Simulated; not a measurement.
Si2H6SF: results and run times by method

Si2H6SF has 10 atoms, and is taken here with a charge of +1 and with spin multiplicity 1. A run at the r²SCAN-D4/def2-SVP level (98 basis functions) took 1.9 s, on 1 thread of an Intel Xeon Platinum 8488C (Sapphire Rapids).

Neighbour distances: Si–S 1.96 Å, Si–F 1.73 Å, Si–H 1.44 to 1.45 Å. No bond of normal length joins SiH3F, SiHS, H and H, which come within 0.79 Å. Single points, run with an electronic-structure code. Each one ran with 1 thread of an Intel Xeon Platinum 8488C (Sapphire Rapids).

Method     Basis                    Energy (hartree)  Wall time  Notes
r²SCAN-D4  def2-SVP (98 functions)  −1079.81835       1.9 s      no search from other starts
HF         STO-3G (38 functions)    −1065.64695       0.24 s

No ratio is drawn from the two times, since the runs differ in settings.

The r²SCAN-D4/def2-SVP run was launched with:
    dft run input.yaml --threads 1 --pin off --max-ram 2610MiB --events-out events.jsonl --progress --plain --runs-dir runs

Each time is the wall time of a single run on a host shared with other jobs, which makes it rough. The program was a development build of December 2026, and later builds may differ in speed. Unless noted, its times include a search for a lower state from other starts. The results hold for the settings shown, and need not be converged.
